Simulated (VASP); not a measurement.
# What PBE and r²SCAN cost for PmS

The system is a crystal of composition PmS. A run at the r²SCAN level (2 atoms, 10×10×10 k mesh) needed 9.0 min in VASP, with 1 MPI rank on an Intel Xeon. Every run below took under ten minutes.

Cell: 2 atoms, space group Pm-3m, edges of 3.538 Å, angles of 90°, 22.15 Å³ per atom. Single points, run with VASP 6.6.1. Settings: a 10×10×10 k mesh.
- PBE (plane waves to 600 eV with PAW (Pm, S); no spin polarisation): 39 s with 1 MPI rank on an AMD EPYC (Zen 5); no gap, pressure −5.0 GPa
- r²SCAN (plane waves to 800 eV with PAW (Pm, S); spin-polarised; also populations and fields on a grid): 9.0 min with 1 MPI rank on an Intel Xeon; no gap, pressure −0.5 GPa, net moment 5.00 μB

No ratio is drawn from the two times, since the runs differ in hardware and settings. The time of r²SCAN includes a first step with PBE, which took 3.6 min.

Each step of the r²SCAN run was launched with `mpirun -np 1 vasp_std > vasp.out`.

Times are wall-clock times, each measured once on a shared host, where other jobs can slow it. Some runs may not have reached the lowest state. The results hold for the settings shown, and need not be converged.
